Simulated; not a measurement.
Ga3As4 at 7 levels of theory: results, times and hardware

Ga3As4 has 7 atoms, and is taken here as neutral and with spin multiplicity 2. A run at the RPA@PBE/def2-SVP level (224 basis functions) took 42 s, on 4 threads of an Intel Xeon at 2.5 GHz, building on an earlier run. Every run below took under five minutes.

Neighbour distances: As–As 2.42 to 2.43 Å, Ga–As 2.71 to 2.85 Å, Ga–Ga 3.00 Å. Single points, run with an electronic-structure code. Settings: unrestricted; no search from other starts. Each run used 4 threads of an Intel Xeon at 2.5 GHz.

Method     Basis                     Energy (hartree)  Correlation energy (hartree)  Dipole (D)  Wall time  Notes
PBE-D4     def2-SVP (224 functions)  −14714.25034      –                             –           17 s       started from an earlier run
r²SCAN-D4  def2-SVP (224 functions)  −14716.38348      –                             –           40 s       started from an earlier run
HF         def2-SVP (224 functions)  −14704.78428      –                             –           72 s       started from an earlier run
B3LYP-D4   6-31G (189 functions)     −14716.07693      –                             –           36 s
PBE0-D4    def2-SVP (224 functions)  −14714.59159      –                             0.27        57 s       started from an earlier run; also forces
MP2        def2-SVP (224 functions)  −14706.36484      −1.58056                      –           2.1 min    63 frozen orbitals; started from an earlier run
RPA@PBE    def2-SVP (224 functions)  −14706.82554      −2.17045                      –           42 s       63 frozen orbitals; started from an earlier run

No ratio to PBE-D4/def2-SVP is drawn for the higher levels, because of different settings or a start from an earlier run. ⟨S²⟩ of the unrestricted determinant reaches 0.93, against 0.75 for a pure spin state.

The RPA@PBE/def2-SVP run was launched with:
    dft run in.yaml --threads 4 --pin off --events-out ev --progress --plain --max-ram 6963MiB

Times are wall-clock times, each measured once on a shared host, where other jobs can slow it. The program was a development build of December 2026, and later builds may differ in speed. Results belong to these settings; their convergence is not shown here.
